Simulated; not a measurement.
What LDA and CCSD(T) cost for CH5FMoO4

CH5FMoO4 (SMILES C[O][Mo](=[O])([OH])([OH])[F]) has 12 atoms, and is taken here as neutral and with spin multiplicity 1. A run at the CCSD(T)/def2-SVP level (140 basis functions) needed 39 s, on 4 threads of a virtual AMD Turin. Every run below took under a minute.

Neighbour distances include: Mo–F 1.90 Å, Mo–O 1.66 to 1.91 Å, C–O 1.40 Å, O–H 0.96 Å. Single points, run with an electronic-structure code. Settings: core potential. Hardware for each run: 4 threads of a virtual AMD Turin.

Method     Basis                       Energy (hartree)  Correlation energy (hartree)  HOMO–LUMO gap (eV)  Dipole (D)  Wall time  Notes
LDA        def2-TZVPP (312 functions)  −507.22784        –                             3.46                –           2.7 s
revPBE-D4  def2-TZVPP (312 functions)  −510.41796        –                             3.52                –           3.2 s
B97M-V     def2-TZVPP (312 functions)  −510.34214        –                             3.93                –           13 s
r²SCAN-D4  def2-TZVPP (312 functions)  −510.30869        –                             3.84                3.42        7.5 s      also forces
HSE06-D4   def2-TZVPP (312 functions)  −509.95608        –                             4.95                –           7.0 s
PBE0-D4    def2-TZVPP (312 functions)  −509.97639        –                             5.74                –           5.5 s
ωB97X-V    def2-TZVPP (312 functions)  −510.24608        –                             10.30               –           13 s
B2PLYP     def2-TZVPP (312 functions)  −510.09724        –                             –                   –           15 s       6 frozen orbitals
MP2        def2-TZVPP (312 functions)  −509.49409        −2.00870                      –                   –           7.5 s      6 frozen orbitals
RPA@PBE    def2-TZVPP (312 functions)  −510.28433        −2.92746                      –                   –           13 s       6 frozen orbitals
CCSD(T)    def2-SVP (140 functions)    −508.45891        −1.56491                      –                   –           39 s       6 frozen orbitals

On like hardware and at like settings, B2PLYP/def2-TZVPP took about 5.5 times as long as LDA/def2-TZVPP, MP2/def2-TZVPP about 2.8 times and RPA@PBE/def2-TZVPP about 4.9 times. No ratio to LDA/def2-TZVPP is drawn for r²SCAN-D4/def2-TZVPP or CCSD(T)/def2-SVP, since the runs differ in settings.

The CCSD(T)/def2-SVP run was launched with:
    dft run in.yaml --threads 4 --pin off --events-out ev --progress --plain --max-ram 11315MiB

Times are wall-clock times, each measured once on a shared host, where other jobs can slow it. The times of the program are those of a development build of December 2026. Unless noted, its times include a search for a lower state from other starts. Results belong to these settings; their convergence is not shown here.
